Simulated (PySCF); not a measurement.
# How long does PBE0 take for C5H6NS?

C5H6NS (SMILES S=C1C=CCC=[NH+]1) has 13 atoms, and is taken here with a charge of +1 and with spin multiplicity 1. A run at the PBE0-D3(BJ)/def2-TZVP level (259 basis functions) needed 26 s in PySCF, on 1 thread of an Arm Neoverse N1.

Neighbour distances include: C–S 1.62 Å, C–N 1.29 to 1.44 Å, C–C 1.35 to 1.49 Å, N–H 1.03 Å. Single points, computed with PySCF 2.14.0 (with in-house routines). Settings: def2-TZVP (259 functions); density fitting. Each one ran with 1 thread of an Arm Neoverse N1.

| Method | Energy (hartree) | HOMO–LUMO gap (eV) | Wall time | Notes |
| --- | --- | --- | --- | --- |
| M06-L | −646.86055 | 1.71 | 91 s |  |
| PBE0-D3(BJ) | −646.53108 | 3.72 | 26 s | continuum solvent, 1,4-dioxane |

No cost ratio is given, since the runs differ in settings.

Each time is the wall time of a single run on a host shared with other jobs, which makes it rough. Results belong to these settings; their convergence is not shown here.
